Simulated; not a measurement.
# How long does CCSD(T) take for C4H6F2S?

C4H6F2S (SMILES CC1CC(F)(F)S1) has 13 atoms, and is taken here as neutral and with spin multiplicity 1. A run at the CCSD(T)/def2-SVP level (132 basis functions) finished in 23 s, on 4 threads of an Arm Neoverse V1.

Neighbour distances: C–S 1.84 to 1.87 Å, C–F 1.35 Å, C–C 1.52 to 1.55 Å, C–H 1.10 Å. Single points, run with an electronic-structure code. Each one ran with 4 threads of an Arm Neoverse V1.
- MP2 (def2-TZVPP, 312 functions; 11 frozen orbitals): 7.5 s; energy −752.85164 hartree, correlation energy −1.33961 hartree
- CCSD(T) (def2-SVP, 132 functions; 11 frozen orbitals): 23 s; energy −752.08490 hartree, correlation energy −1.13556 hartree

No ratio is drawn from the two times, since the runs differ in settings.

Another geometry was used too. Neighbour distances: C–S 1.83 to 1.85 Å, C–F 1.35 Å, C–C 1.51 to 1.54 Å, C–H 1.09 Å. Single point, run with an electronic-structure code. Settings: def2-SVP (132 functions); no search from other starts. r²SCAN-D4 took 1.6 s on 4 threads of an Arm Neoverse V1. Result: energy −753.30521 hartree.

The CCSD(T)/def2-SVP run was launched with `dft run input.yaml --threads 4 --pin off --max-ram 7830MiB --events-out events.jsonl --progress --plain --runs-dir runs`.

Each time is the wall time of a single run on a host shared with other jobs, which makes it rough. The times of the program are those of a development build of December 2026. Unless noted, its times include a search for a lower state from other starts. Results belong to these settings; their convergence is not shown here.
